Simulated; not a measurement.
# What r²SCAN and PBE0 cost for NaNH2O

NaNH2O (SMILES [NH2+]1[O][Na-]1) has 5 atoms, and is taken here as neutral and with spin multiplicity 3, which need not be its ground state. A run at the PBE0/def2-TZVPD level (130 basis functions) took 9.0 s, on 1 thread of an Arm Neoverse V1. Every run below took under ten seconds.

Neighbour distances: Na–O 2.04 Å, Na–N 2.25 Å, N–O 1.42 Å, N–H 1.03 Å. Single point, run with an electronic-structure code. Settings: def2-TZVPD (130 functions); unrestricted. PBE0 took 9.0 s on 1 thread of an Arm Neoverse V1. Result: energy −293.14647 hartree.

Another geometry was used too. Neighbour distances: Na–O 1.83 Å, Na–N 2.30 Å, N–O 1.46 Å, N–H 1.03 Å. Single point, run with an electronic-structure code. Settings: def2-SVP (53 functions); unrestricted; no search from other starts. r²SCAN-D4 took 3.9 s on 1 thread of an AMD EPYC 7R43 (Zen 3). Result: energy −293.05244 hartree.

The PBE0/def2-TZVPD run was launched with `dft run input.yaml --threads 1 --pin off --max-ram 2610MiB --events-out events.jsonl --progress --plain --runs-dir runs`.

Times are wall-clock times, each measured once on a shared host, where other jobs can slow it. The program was a development build of December 2026, and later builds may differ in speed. Unless noted, its times include a search for a lower state from other starts. The results hold for the settings shown, and need not be converged.
